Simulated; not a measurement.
# C4H6BBrO2 at 2 levels of theory: results, times and hardware

C4H6BBrO2 (SMILES CC1=C(Br)C=[O+][BH2-]O1) has 14 atoms, and is taken here as neutral and with spin multiplicity 1. A run at the r²SCAN-D4/def2-SVP level (160 basis functions) took 2.2 s, on 4 threads of an Arm Neoverse V1. Every run below took under ten seconds.

Neighbour distances include: C–Br 1.89 Å, C–O 1.26 Å, B–O 1.54 to 1.55 Å, C–C 1.39 to 1.49 Å. Single points, run with an electronic-structure code. Each one ran with 4 threads of an Arm Neoverse V1.

| Method | Basis | Energy (hartree) | Wall time | Notes |
| --- | --- | --- | --- | --- |
| r²SCAN-D4 | def2-SVP (160 functions) | −2904.77263 | 2.2 s | no search from other starts |
| HF | STO-3G (59 functions) | −2869.88446 | 0.30 s |  |

No ratio is drawn from the two times, since the runs differ in settings.

The r²SCAN-D4/def2-SVP run was launched with `dft run input.yaml --threads 4 --pin off --max-ram 7830MiB --events-out events.jsonl --progress --plain --runs-dir runs`.

Times are wall-clock times, each measured once on a shared host, where other jobs can slow it. The program was a development build of December 2026, and later builds may differ in speed. Unless noted, its times include a search for a lower state from other starts. Results belong to these settings; their convergence is not shown here.
